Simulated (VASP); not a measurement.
What PBE and r²SCAN cost for CdSe4

The system is a crystal of composition CdSe4. A run at the r²SCAN level (5 atoms, 8×4×6 k mesh) finished in 10 min in VASP, with 1 MPI rank on an AMD EPYC (Zen 5).

Cell: 5 atoms, space group Pmm2, edges of 4.074, 8.269 and 5.498 Å, angles of 90°, 37.04 Å³ per atom. Single points with forces and stress, computed with VASP 6.6.1. Settings: an 8×4×6 k mesh; no spin polarisation.

Method  Basis                 Gap (eV)  Pressure (GPa)  Largest force (eV/Å)  Wall time  Hardware
PBE     PAW (Cd, Se), 520 eV  none      0.1             0.033                 5.2 min    1 MPI rank, virtual AMD Turin
r²SCAN  PAW (Cd, Se), 550 eV  none      −0.9            0.333                 10 min     1 MPI rank, AMD EPYC (Zen 5)

No cost ratio is given, since the runs differ in hardware and settings. The time of r²SCAN includes a first step with PBE, which took 2.5 min. A busy host probably lengthened the run of PBE.

Each step of the r²SCAN run was launched with:
    mpirun -np 1 vasp_std > vasp.out

Times are wall-clock times, each measured once on a host shared with other jobs, which makes it rough. Results belong to these settings; their convergence is not shown here.
